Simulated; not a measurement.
# The cost of calculations on C3H5F3Ge

C3H5F3Ge (SMILES C=[C]([GeH3])C(F)(F)F) has 12 atoms, and is taken here as neutral and with spin multiplicity 1. A run at the CCSD(T)/def2-SVP level (141 basis functions) needed 66 s, on 2 threads of an AMD EPYC 7R43 (Zen 3). Every run below took under five minutes.

Neighbour distances include: Ge–C 1.97 Å, C–F 1.35 to 1.36 Å, C–C 1.35 to 1.51 Å, Ge–H 1.55 Å. Single points, computed with an electronic-structure code. Hardware for each run: 2 threads of an AMD EPYC 7R43 (Zen 3).
- MP2 (def2-TZVPP, 304 functions; 15 frozen orbitals): 19 s; energy −2491.83730 hartree, correlation energy −1.48332 hartree
- CCSD(T) (def2-SVP, 141 functions; 15 frozen orbitals): 66 s; energy −2490.83622 hartree, correlation energy −1.24892 hartree

No cost ratio is given, since the runs differ in settings.

Another geometry was used too. Neighbour distances include: Ge–C 1.96 Å, C–F 1.34 to 1.35 Å, C–C 1.32 to 1.49 Å, Ge–H 1.48 to 1.49 Å. Single point, computed with an electronic-structure code. Settings: def2-SVP (141 functions); no search from other starts. r²SCAN-D4 took 3.3 s on 2 threads of an AMD EPYC 7R43 (Zen 3). Result: energy −2493.05324 hartree, HOMO–LUMO gap 5.53 eV.

The CCSD(T)/def2-SVP run was launched with `dft run input.yaml --threads 2 --pin off --max-ram 5220MiB --events-out events.jsonl --progress --plain --runs-dir runs`.

Times are wall-clock times, each measured once on a shared host, where other jobs can slow it. The program was a development build of December 2026, and later builds may differ in speed. Unless noted, its times include a search for a lower state from other starts. The results hold for the settings shown, and need not be converged.
